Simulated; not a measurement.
# What PBEsol and HSE06 cost for Ta8O21

The system is a supercell of composition Ta8O21 with a charge of −1 per cell. A run at the HSE06 level (29 atoms, 1×1×1 shifted k mesh) took 85 s, on one NVIDIA H100 GPU and 2 threads of an AMD EPYC 7R13 (Zen 3), building on an earlier run. Every run below took under five minutes.

Cell: 29 atoms, edges of 12.505, 6.727 and 13.272 Å, angles of 68.6°, 30.1° and 81.3°, 16.82 Å³ per atom. Single points with forces, run with an electronic-structure code. Settings: a 1×1×1 shifted k mesh; spin-polarised; total moment held. Each run used one NVIDIA H100 GPU and 2 threads of an AMD EPYC 7R13 (Zen 3).
- PBEsol (plane waves to 550 eV with PAW (an earlier set)): 12 s; gap 1.31 eV, largest force 0.020 eV/Å, net moment 1.00 μB
- r²SCAN (plane waves to 500 eV with PAW (an earlier set)): 25 s; gap 1.98 eV, largest force 0.152 eV/Å, net moment 1.00 μB
- HSE06 (plane waves to 420 eV with PAW (an earlier set); started from an earlier run; also populations, field gradients and analysis of states): 85 s; gap 3.37 eV, largest force 0.332 eV/Å, net moment 1.00 μB

No ratio to PBEsol is drawn for r²SCAN or HSE06, since the runs differ in settings.

Times are wall-clock times, each measured once on a shared host, where other jobs can slow it. Other jobs may have used the GPU too. The program was a development build of December 2026, and later builds may differ in speed. With spin, its times can include a search for a lower state. Gaps lie between the cell's highest filled and lowest empty level on the k mesh. The 1×1×1 mesh is coarse, and a denser one would cost more. Results belong to these settings; their convergence is not shown here.
